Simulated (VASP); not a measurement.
# Timings for CuS2Cl2: r²SCAN and HSE06

The system is a crystal of composition CuS2Cl2. A run at the HSE06 level (5 atoms, 3×2×2 k mesh) took 3.3 min in VASP, on one NVIDIA H100 GPU and 1 MPI rank on an AMD EPYC 7R13 (Zen 3).

Cell: 5 atoms, space group Cmmm, edges of 4.209, 6.190 and 6.190 Å, angles of 90.8°, 90° and 90°, 32.25 Å³ per atom. Single point with forces, stress, populations and fields on a grid, computed with VASP 6.6.1. Settings: plane waves to 520 eV with PAW (Cl, Cu, S); a 3×2×2 k mesh; spin-polarised. HSE06 (PRECFOCK = Fast) took 3.3 min on one NVIDIA H100 GPU and 1 MPI rank on an AMD EPYC 7R13 (Zen 3). Result: gap 0.73 eV, pressure −3.6 GPa, largest force 0.867 eV/Å, net moment 5.00 μB.

The forces show that the atoms are well away from equilibrium. The time of HSE06 includes a first step with PBE, which took 30 s.

Another cell: 5 atoms, space group Cmmm, edges of 4.144, 6.093 and 6.093 Å, angles of 90.8°, 90° and 90°, 30.77 Å³ per atom. Single point with forces, stress and populations, run with VASP 6.6.1. Settings: plane waves to 520 eV with PAW (Cl, Cu, S); an 8×6×6 k mesh; no spin polarisation. r²SCAN took 11 min with 1 MPI rank on an Intel Xeon Platinum 8559C (Emerald Rapids). Result: no gap, pressure −6.0 GPa, largest force 0.784 eV/Å.

The forces show that the atoms are well away from equilibrium. The time of r²SCAN includes a first step with PBE, which took 4.3 min.

Each step of the HSE06 run was launched with `mpirun -np 1 vasp_std > vasp.out`.

Each time is the wall time of a single run on a shared host, where other jobs can slow it. Other jobs may have used the GPU too. Gaps are read on the k mesh, which can miss the band edges. The results hold for the settings shown, and need not be converged.
